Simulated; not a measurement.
# How long does CCSD(T) take for BPNH7O?

BPNH7O (SMILES [NH3+][BH2-]PO) has 11 atoms, and is taken here as neutral and with spin multiplicity 1. A run at the CCSD(T)/def2-SVP level (95 basis functions) finished in 4.2 s, on 2 threads of an Arm Neoverse V2. Every run below took under ten seconds.

Neighbour distances include: P–O 1.74 Å, B–P 1.98 Å, B–N 1.63 Å, P–H 1.44 Å. Single points, run with an electronic-structure code. Hardware for each run: 2 threads of an Arm Neoverse V2.

| Method | Basis | Energy (hartree) | Correlation energy (hartree) | Wall time | Notes |
| --- | --- | --- | --- | --- | --- |
| MP2 | def2-TZVPP (233 functions) | −499.66142 | −0.75467 | 3.6 s | 8 frozen orbitals |
| CCSD(T) | def2-SVP (95 functions) | −499.26130 | −0.66489 | 4.2 s | 8 frozen orbitals |

No cost ratio is given, since the runs differ in settings.

Another geometry was used too. Neighbour distances include: P–O 1.71 Å, B–P 1.98 Å, B–N 1.62 Å, P–H 1.41 Å. Single point, computed with an electronic-structure code. Settings: def2-SVP (95 functions); no search from other starts. r²SCAN-D4 took 1.4 s on 2 threads of an Arm Neoverse V2. Result: energy −500.06820 hartree.

The CCSD(T)/def2-SVP run was launched with `dft run input.yaml --threads 2 --pin off --max-ram 4350MiB --events-out events.jsonl --progress --plain --runs-dir runs`.

Each time is the wall time of a single run on a host shared with other jobs, which makes it rough. The times of the program are those of a development build of December 2026. Unless noted, its times include a search for a lower state from other starts. Results belong to these settings; their convergence is not shown here.
